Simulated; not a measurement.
# Si4H10O3ClF at 12 levels of theory: results, times and hardware

Si4H10O3ClF has 19 atoms, and is taken here as neutral and with spin multiplicity 1. A run at the CCSD(T)/def2-TZVPP level (474 basis functions) took 52 s, on one NVIDIA H100 GPU and 4 threads of an AMD EPYC 7R13 (Zen 3). Every run below took under a minute.

Neighbour distances include: Si–Cl 2.30 Å, Si–F 1.65 Å, Si–O 1.61 to 1.82 Å, Si–H 1.47 to 1.48 Å. The geometry need not be a minimum. Single points, run with an electronic-structure code.

| Method | Basis | Energy (hartree) | Correlation energy (hartree) | HOMO–LUMO gap (eV) | Wall time | Hardware | Notes |
| --- | --- | --- | --- | --- | --- | --- | --- |
| LDA | def2-TZVPP (474 functions) | −1941.79845 | – | – | 3.8 s | 1 × NVIDIA H100 + 4 threads, AMD EPYC 7R13 (Zen 3) |  |
| PBE-D4 | def2-TZVPP (474 functions) | −1949.09262 | – | – | 4.5 s | 1 × NVIDIA H100 + 4 threads, AMD EPYC 7R13 (Zen 3) |  |
| B97M-V | def2-TZVPP (474 functions) | −1949.71187 | – | – | 5.5 s | 1 × NVIDIA H100 + 4 threads, AMD EPYC 7R13 (Zen 3) |  |
| r²SCAN-D4 | def2-TZVPP (474 functions) | −1949.95019 | – | – | 5.5 s | 1 × NVIDIA H100 + 4 threads, AMD EPYC 7R13 (Zen 3) |  |
| HF | STO-3G (75 functions) | −1922.58105 | – | – | 0.45 s | 4 threads, AMD EPYC 7R13 (Zen 3) |  |
| B3LYP-D4 | def2-TZVPP (474 functions) | −1950.36556 | – | – | 3.4 s | 1 × NVIDIA H100 + 4 threads, AMD EPYC 7R13 (Zen 3) |  |
| PBE0-D4 | def2-TZVPP (474 functions) | −1949.25600 | – | 7.53 | 2.3 s | 1 × NVIDIA H100 + 4 threads, AMD EPYC 7R13 (Zen 3) |  |
| ωB97M-V | def2-TZVPP (474 functions) | −1950.02814 | – | – | 8.0 s | 1 × NVIDIA H100 + 4 threads, AMD EPYC 7R13 (Zen 3) |  |
| B2PLYP | def2-TZVPP (474 functions) | −1949.42068 | – | – | 7.0 s | 1 × NVIDIA H100 + 4 threads, AMD EPYC 7R13 (Zen 3) | 29 frozen orbitals |
| MP2 | def2-QZVPP (878 functions) | −1947.50075 | −1.79843 | – | 12 s | 1 × NVIDIA H100 + 4 threads, AMD EPYC 7R13 (Zen 3) | 29 frozen orbitals |
| RPA@PBE | def2-TZVPP (474 functions) | −1948.22071 | −2.72317 | – | 5.0 s | 1 × NVIDIA H100 + 4 threads, AMD EPYC 7R13 (Zen 3) | 29 frozen orbitals |
| CCSD(T) | def2-TZVPP (474 functions) | −1947.43114 | −1.79605 | – | 52 s | 1 × NVIDIA H100 + 4 threads, AMD EPYC 7R13 (Zen 3) | 29 frozen orbitals |

No ratio to PBE-D4/def2-TZVPP is drawn for the higher levels, because of different settings or a GPU on a shared host.

The CCSD(T)/def2-TZVPP run was launched with `dft run in.yaml --threads 4 --pin off --events-out ev --progress --plain --max-ram 46080MiB --backend cuda --devices 0, --max-vram 37GiB`.

Each time is the wall time of a single run on a host shared with other jobs, which makes it rough. Other jobs may have used the GPU too. The program was a development build of December 2026, and later builds may differ in speed. Unless noted, its times include a search for a lower state from other starts. The results hold for the settings shown, and need not be converged.
